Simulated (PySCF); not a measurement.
# C5H6F2O at 2 levels of theory: results, times and hardware

C5H6F2O (SMILES FC(F)C1=CCOC1) has 14 atoms, and is taken here as neutral and with spin multiplicity 1. A TDDFT calculation at the PBE0/def2-SVPD level (217 basis functions) finished in 37 s in PySCF, on 1 thread of an Arm Neoverse V2. Every run below took under a minute.

Neighbour distances: C–F 1.36 Å, C–O 1.42 Å, C–C 1.32 to 1.50 Å, C–H 1.07 to 1.10 Å. TDDFT calculations with polarisability and fields on a grid, run with PySCF 2.14.0 (with in-house routines). Settings: def2-SVPD (217 functions); density fitting. Each run used 1 thread of an Arm Neoverse V2.

| Method | Lowest singlet excitation (eV) | HOMO–LUMO gap (eV) | Wall time | Notes |
| --- | --- | --- | --- | --- |
| PBE0 | 5.57 | 6.68 | 37 s | 6 singlets and 2 triplets |
| ωB97X-D | 5.96 | 10.39 | 37 s | 1 singlet and 5 triplets |

No ratio is drawn from the two times, since the runs differ in settings.

Each time is the wall time of a single run on a shared host, where other jobs can slow it. Results belong to these settings; their convergence is not shown here.
